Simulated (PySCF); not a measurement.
# GaNH3F at 6 levels of theory: results, times and hardware

GaNH3F (SMILES [NH2][GaH][F]) has 6 atoms, and is taken here as neutral and with spin multiplicity 1. A run at the PBE0/def2-SVP level (75 basis functions) finished in 34 s in PySCF, on 1 thread of an Intel Xeon at 2.7 GHz.

Neighbour distances: Ga–F 1.74 Å, Ga–N 1.82 Å, Ga–H 1.52 Å, N–H 1.01 to 1.02 Å. Single points, run with PySCF 2.14.0.
- PBE (cc-pV(T+d)Z, 145 functions): 25 s on 1 thread of an Arm Neoverse V1; energy −2080.95221 hartree, HOMO–LUMO gap 5.04 eV, dipole 2.62 D
- TPSS (def2-TZVP, 128 functions; also forces): 81 s on 1 thread of an Intel Xeon at 2.7 GHz; energy −2081.38734 hartree, HOMO–LUMO gap 5.31 eV, dipole 2.64 D
- HF (def2-SVP, 75 functions; also forces): 8.4 s on 1 thread of an Intel Xeon at 2.7 GHz; energy −2078.56948 hartree, HOMO–LUMO gap 13.55 eV, dipole 2.98 D
- B3LYP (6-31G*, 71 functions; Cartesian functions; also forces): 27 s on 1 thread of an Intel Xeon at 2.7 GHz; energy −2081.07241 hartree, HOMO–LUMO gap 6.59 eV, dipole 2.69 D
- PBE0 (def2-SVP, 75 functions; also forces): 34 s on 1 thread of an Intel Xeon at 2.7 GHz; energy −2080.52557 hartree, HOMO–LUMO gap 7.24 eV, dipole 2.81 D
- TPSSh (def2-TZVP, 128 functions; also forces): 90 s on 1 thread of an Intel Xeon at 2.7 GHz; energy −2081.35835 hartree, HOMO–LUMO gap 6.16 eV, dipole 2.67 D

At the same numerical settings on the same kind of machine, PBE0/def2-SVP took about 4.0 times as long as HF/def2-SVP. No ratio to HF/def2-SVP is drawn for B3LYP/6-31G* or TPSSh/def2-TZVP, since the runs differ in settings.

The PBE0/def2-SVP run was launched with `OMP_NUM_THREADS=1 python input.py`.

Each time is the wall time of a single run on a shared host, where other jobs can slow it. The results hold for the settings shown, and need not be converged.
